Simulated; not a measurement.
# Timings for CH4BrFSi: PBE0 and B2GP-PLYP

CH4BrFSi has 8 atoms, and is taken here with a charge of −1 and with spin multiplicity 2. A run at the B2GP-PLYP/aug-cc-pVTZ level (293 basis functions) needed 2.6 min, on 4 threads of an Intel Xeon Platinum 8259CL (Cascade Lake). Every run below took under five minutes.

Neighbour distances include: Si–Br 2.23 Å, Si–F 1.63 Å, Si–C 1.86 Å, Si–H 1.48 Å. Single point, computed with an electronic-structure code. Settings: def2-TZVPD (213 functions); unrestricted; no search from other starts. PBE0 took 32 s on 1 thread of an Intel Xeon at 2.5 GHz (Skylake/Cascade Lake). Result: energy −3003.60555 hartree.

Another geometry was used too. Neighbour distances include: Si–Br 2.21 Å, Si–F 1.59 Å, Si–C 1.84 Å, Si–H 1.48 Å. Single point with forces, run with an electronic-structure code. Settings: aug-cc-pVTZ (293 functions); unrestricted. B2GP-PLYP (16 frozen orbitals) took 2.6 min on 4 threads of an Intel Xeon Platinum 8259CL (Cascade Lake). Result: energy −3003.42484 hartree.

The B2GP-PLYP/aug-cc-pVTZ run was launched with `dft run in.yaml --threads 4 --pin off --events-out ev --progress --plain --max-ram 10444MiB`.

Each time is the wall time of a single run on a shared host, where other jobs can slow it. The times of the program are those of a development build of December 2026. Unless noted, its times include a search for a lower state from other starts. The results hold for the settings shown, and need not be converged.
